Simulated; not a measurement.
# Timings for LiSi2H4: PBE, CCSD(T) and more

LiSi2H4 (SMILES [Li][SiH][SiH3]) has 7 atoms, and is taken here as neutral and with spin multiplicity 2. A run at the CCSD(T)/def2-TZVPP level (159 basis functions) needed 49 s, on 2 threads of an Arm Neoverse V2. Every run below took under a minute.

Neighbour distances: Si–Si 2.33 Å, Li–Si 2.38 Å, Si–H 1.49 to 1.51 Å. Single points, computed with an electronic-structure code. Settings: def2-TZVPP (159 functions); unrestricted. Each one ran with 2 threads of an Arm Neoverse V2.
- PBE-D4: 3.1 s; energy −588.55415 hartree
- r²SCAN-D4: 7.0 s; energy −588.82174 hartree
- B3LYP-D4: 4.0 s; energy −588.94123 hartree
- PBE0-D4: 3.7 s; energy −588.61836 hartree
- ωB97M-V: 15 s; energy −588.80975 hartree
- CCSD(T) (10 frozen orbitals): 49 s; energy −587.96176 hartree, correlation energy −0.33733 hartree

No ratio to PBE-D4 is drawn for the higher levels, because of different settings or searches for a lower state.

The CCSD(T) run was launched with `dft run in.yaml --threads 2 --pin off --events-out ev --progress --plain --max-ram 4352MiB`.

Times are wall-clock times, each measured once on a host shared with other jobs, which makes it rough. The program was a development build of December 2026, and later builds may differ in speed. Unless noted, its times include a search for a lower state from other starts. Results belong to these settings; their convergence is not shown here.
